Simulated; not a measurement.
# Ti3Mo2Te3 at 2 levels of theory: results, times and hardware

The system is a crystal of composition Ti3Mo2Te3. A run at the r²SCAN level (8 atoms, 10×8×4 k mesh) took 2.0 min, on 1 thread of an Intel Xeon Platinum 8259CL (Cascade Lake).

Cell: 8 atoms, space group Pmmm, edges of 3.501, 4.515 and 9.331 Å, angles of 90°, 18.44 Å³ per atom. Single points with forces and stress, computed with an electronic-structure code. Settings: no spin polarisation. Hardware for each run: 1 thread of an Intel Xeon Platinum 8259CL (Cascade Lake).

| Method | Basis | k mesh | Gap (eV) | Pressure (GPa) | Largest force (eV/Å) | Wall time |
| --- | --- | --- | --- | --- | --- | --- |
| PBE | PAW, 420 eV | 6×6×4 | none | 0.1 | 0.021 | 26 s |
| r²SCAN | PAW, 500 eV | 10×8×4 | none | −1.3 | 0.169 | 2.0 min |

No cost ratio is given, since the runs differ in settings.

The r²SCAN run was launched with `dft run input.yaml --threads 1 --pin off --max-ram 2560MiB --backend cpu --events-out ev --progress --plain --runs-dir out`.

Each time is the wall time of a single run on a host shared with other jobs, which makes it rough. The times of the program are those of a development build of December 2026. The results hold for the settings shown, and need not be converged.
